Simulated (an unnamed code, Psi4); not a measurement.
# The cost of calculations on SiH3Se

SiH3Se (SMILES [SiH2][SeH]) has 5 atoms, and is taken here as neutral and with spin multiplicity 2. A run at the CCSD(T)/def2-TZVP level (103 basis functions) finished in the unnamed code, on 1 thread of an Intel Xeon at 2.5 GHz (Skylake/Cascade Lake).

Neighbour distances: Si–Se 2.27 Å, Se–H 1.47 Å, Si–H 1.49 Å. Single points, run with Psi4 1.11. Settings: unrestricted.

| Method | Basis | Energy (hartree) | Dipole (D) | Wall time | Hardware | Notes |
| --- | --- | --- | --- | --- | --- | --- |
| PBE | cc-pVTZ (119 functions) | −2692.36037 | 0.59 | 2.6 min | 1 thread, AMD EPYC 7B13 (Zen 3) | also forces |
| r²SCAN | 6-31G** (65 functions) | −2692.45806 | 0.93 | 51 s | 1 thread, Intel Xeon Platinum 8259CL (Cascade Lake) | also forces |
| HF | 3-21G (41 functions) | −2677.57569 | 1.62 | 2.3 s | 1 thread, Intel Xeon Platinum 8259CL (Cascade Lake) |  |
| B3LYP | 6-31G* (60 functions) | −2692.56428 | 0.84 | 23 s | 1 thread, Intel Xeon Platinum 8259CL (Cascade Lake) | Cartesian functions; also forces |
| HSE06 | cc-pVTZ (119 functions) | −2692.47041 | 0.68 | 3.1 min | 1 thread, Intel Xeon Platinum 8259CL (Cascade Lake) |  |
| PBE0 | def2-SVP (65 functions) | −2692.02506 | 0.78 | 9.9 s | 1 thread, AMD EPYC 9R45 (Zen 5) | also forces |

No ratio to PBE/cc-pVTZ is drawn for the higher levels, since the runs differ in hardware and settings.

Another geometry was used too. Neighbour distances: Si–Se 2.30 Å, Se–H 1.48 Å, Si–H 1.50 Å. Single points, run with the unnamed code. Settings: unrestricted. Each run used 1 thread of an Intel Xeon at 2.5 GHz (Skylake/Cascade Lake).

| Method | Basis | Energy (hartree) | Correlation energy (hartree) | Dipole (D) | Notes |
| --- | --- | --- | --- | --- | --- |
| PBE0 | def2-TZVPD (127 functions) | −2692.42215 | – | 0.68 | also forces |
| CCSD(T) | def2-TZVP (103 functions) | −2690.93143 | −0.41481 | – | 14 frozen orbitals |

The CCSD(T)/def2-TZVP run was launched with `dft run input.yaml --threads 1 --pin off --max-ram 2610MiB --events-out events.jsonl --progress --plain --runs-dir runs`.

Times are wall-clock times, each measured once on a host shared with other jobs, which makes it rough. The results hold for the settings shown, and need not be converged.
